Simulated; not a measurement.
# LiGeH3 at 6 levels of theory: results, times and hardware

LiGeH3 has 5 atoms, and is taken here as neutral and with spin multiplicity 1. A run at the CCSD(T)/def2-TZVPP level (109 basis functions) finished in 16 s, on 2 threads of an AMD EPYC 7571. Every run below took under a minute.

Neighbour distances: Li–Ge 2.33 Å, Ge–H 1.56 to 1.67 Å, Li–H 1.87 Å. Single points, computed with an electronic-structure code. Settings: def2-TZVPP (109 functions). Each run used 2 threads of an AMD EPYC 7571.
- PBE-D4: 2.4 s; energy −2085.96015 hartree
- r²SCAN-D4: 5.5 s; energy −2086.28951 hartree
- B3LYP-D4: 3.3 s; energy −2086.36979 hartree
- PBE0-D4: 2.8 s; energy −2086.02069 hartree, HOMO–LUMO gap 4.04 eV
- ωB97M-V: 12 s; energy −2086.16667 hartree
- CCSD(T) (9 frozen orbitals): 16 s; energy −2084.88455 hartree, correlation energy −0.34846 hartree

On like hardware and at like settings, r²SCAN-D4 took about 2.3 times as long as PBE-D4, ωB97M-V about 4.9 times and CCSD(T) about 6.6 times.

The CCSD(T) run was launched with `dft run in.yaml --threads 2 --pin off --events-out ev --progress --plain --max-ram 4352MiB`.

Times are wall-clock times, each measured once on a host shared with other jobs, which makes it rough. The times of the program are those of a development build of December 2026. Unless noted, its times include a search for a lower state from other starts. Results belong to these settings; their convergence is not shown here.
